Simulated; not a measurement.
# The cost of calculations on C3H11BN2

C3H11BN2 (SMILES N.NBC1CC1) has 17 atoms, and is taken here as neutral and with spin multiplicity 1. A run at the r²SCAN-D4/def2-SVP level (139 basis functions) took 1.7 s, on 4 threads of an Arm Neoverse V1. Every run below took under ten seconds.

Neighbour distances include: C–C 1.49 to 1.51 Å, B–N 1.40 Å, B–C 1.58 Å, N–H 1.00 to 1.01 Å. No bond of normal length joins C3H8BN and NH3, which come within 2.20 Å. Single points, computed with an electronic-structure code. Hardware for each run: 4 threads of an Arm Neoverse V1.

| Method | Basis | Energy (hartree) | Wall time | Notes |
| --- | --- | --- | --- | --- |
| r²SCAN-D4 | def2-SVP (139 functions) | −254.95785 | 1.7 s | no search from other starts |
| HF | STO-3G (41 functions) | −250.46366 | 0.16 s |  |

No ratio is drawn from the two times, since the runs differ in settings.

The r²SCAN-D4/def2-SVP run was launched with `dft run input.yaml --threads 4 --pin off --max-ram 7830MiB --events-out events.jsonl --progress --plain --runs-dir runs`.

Each time is the wall time of a single run on a host shared with other jobs, which makes it rough. The program was a development build of December 2026, and later builds may differ in speed. Unless noted, its times include a search for a lower state from other starts. Results belong to these settings; their convergence is not shown here.
